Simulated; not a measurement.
# The cost of calculations on C5BrO5Re

C5BrO5Re (SMILES [O+]#[C][Re-5]([Br])([C]#[O+])([C]#[O+])([C]#[O+])[C]#[O+]) has 12 atoms, and is taken here as neutral and with spin multiplicity 1. A run at the CCSD(T)/def2-TZVPP level (414 basis functions) took 70 s, on one NVIDIA H100 GPU and 4 threads of an AMD EPYC 7R13 (Zen 3). Every run below took under five minutes.

Neighbour distances: Re–Br 2.61 Å, Re–C 1.93 to 2.01 Å, C–O 1.13 to 1.14 Å. Single points, computed with an electronic-structure code. Settings: core potential. Hardware for each run: one NVIDIA H100 GPU and 4 threads of an AMD EPYC 7R13 (Zen 3).

| Method | Basis | Energy (hartree) | Correlation energy (hartree) | HOMO–LUMO gap (eV) | Dipole (D) | Wall time | Notes |
| --- | --- | --- | --- | --- | --- | --- | --- |
| BLYP-D4 | def2-TZVPP (414 functions) | −3219.54491 | – | 2.62 | – | 2.6 s |  |
| revPBE-D4 | def2-TZVPP (414 functions) | −3219.32261 | – | 2.69 | – | 2.4 s |  |
| B97M-V | def2-TZVPP (414 functions) | −3218.98434 | – | 3.13 | – | 3.6 s |  |
| r²SCAN-D4 | def2-TZVPP (414 functions) | −3219.32199 | – | 3.01 | 2.77 | 3.3 s | also forces |
| HSE06-D4 | def2-TZVPP (414 functions) | −3218.62239 | – | 3.85 | – | 3.5 s |  |
| PBE0-D4 | def2-TZVPP (414 functions) | −3218.64327 | – | 4.60 | – | 2.5 s |  |
| ωB97X-V | def2-TZVPP (414 functions) | −3219.09217 | – | 8.79 | – | 3.6 s |  |
| B2PLYP | def2-TZVPP (414 functions) | −3218.69426 | – | – | – | 3.6 s | 19 frozen orbitals |
| MP2 | def2-QZVPP (747 functions) | −3217.35827 | −3.24858 | – | – | 11 s | 19 frozen orbitals |
| RPA@PBE | def2-TZVPP (414 functions) | −3217.78623 | −3.92466 | – | – | 4.5 s | 19 frozen orbitals |
| CCSD(T) | def2-TZVPP (414 functions) | −3216.81515 | −2.77888 | – | – | 70 s | 19 frozen orbitals |

No ratio to BLYP-D4/def2-TZVPP is drawn for the higher levels, because of different settings or a GPU on a shared host.

The CCSD(T)/def2-TZVPP run was launched with `dft run in.yaml --threads 4 --pin off --events-out ev --progress --plain --max-ram 46080MiB --backend cuda --devices 0, --max-vram 37GiB`.

Times are wall-clock times, each measured once on a host shared with other jobs, which makes it rough. Other jobs may have used the GPU too. The times of the program are those of a development build of December 2026. Unless noted, its times include a search for a lower state from other starts. Results belong to these settings; their convergence is not shown here.
